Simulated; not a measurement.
C2H7NaSi at 2 levels of theory: results, times and hardware

C2H7NaSi has 11 atoms, and is taken here as neutral and with spin multiplicity 1. A run at the r²SCAN-D4/def2-SVP level (96 basis functions) needed 4.5 s, on 1 thread of an Arm Neoverse V2.

Neighbour distances include: Na–Si 3.37 Å, Si–C 1.76 Å, Na–C 2.52 to 2.77 Å, C–C 1.51 Å. Single points, computed with an electronic-structure code. Hardware for each run: 1 thread of an Arm Neoverse V2.

Method     Basis                    Energy (hartree)  Wall time  Notes
r²SCAN-D4  def2-SVP (96 functions)  −531.76970        4.5 s      no search from other starts
HF         STO-3G (35 functions)    −524.12650        0.20 s

No ratio is drawn from the two times, since the runs differ in settings.

The r²SCAN-D4/def2-SVP run was launched with:
    dft run input.yaml --threads 1 --pin off --max-ram 2610MiB --events-out events.jsonl --progress --plain --runs-dir runs

Each time is the wall time of a single run on a host shared with other jobs, which makes it rough. The program was a development build of December 2026, and later builds may differ in speed. Unless noted, its times include a search for a lower state from other starts. The results hold for the settings shown, and need not be converged.
